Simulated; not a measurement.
What r²SCAN and CCSD(T) cost for C6H8Si

C6H8Si (SMILES C=CC1=C[SiH2]C=C1) has 15 atoms, and is taken here as neutral and with spin multiplicity 1. A run at the CCSD(T)/def2-SVP level (142 basis functions) took 91 s, on 2 threads of an AMD EPYC (Zen 3). Every run below took under five minutes.

Neighbour distances: Si–C 1.87 Å, C–C 1.34 to 1.49 Å, Si–H 1.50 Å, C–H 1.09 to 1.10 Å. Single points, run with an electronic-structure code. Each one ran with 2 threads of an AMD EPYC (Zen 3).

Method   Basis                       Energy (hartree)  Correlation energy (hartree)  HOMO–LUMO gap (eV)  Dipole (D)  Wall time  Notes
PBE0     def2-SVPD (208 functions)   −522.23175        –                             4.81                0.76        23 s       also forces
MP2      def2-TZVPP (340 functions)  −521.90844        −1.06937                      –                   –           44 s       11 frozen orbitals
CCSD(T)  def2-SVP (142 functions)    −521.46710        −0.98488                      –                   –           91 s       11 frozen orbitals

No ratio to PBE0/def2-SVPD is drawn for MP2/def2-TZVPP or CCSD(T)/def2-SVP, since the runs differ in settings.

Another geometry was used too. Neighbour distances: Si–C 1.88 Å, C–C 1.33 to 1.47 Å, Si–H 1.46 Å, C–H 1.08 Å. Single point, computed with an electronic-structure code. Settings: def2-SVP (142 functions); no search from other starts. r²SCAN-D4 took 6.6 s on 2 threads of an AMD EPYC (Zen 3). Result: energy −522.45305 hartree, HOMO–LUMO gap 3.23 eV.

The CCSD(T)/def2-SVP run was launched with:
    dft run input.yaml --threads 2 --pin off --max-ram 5220MiB --events-out events.jsonl --progress --plain --runs-dir runs

Times are wall-clock times, each measured once on a shared host, where other jobs can slow it. The program was a development build of December 2026, and later builds may differ in speed. Unless noted, its times include a search for a lower state from other starts. The results hold for the settings shown, and need not be converged.
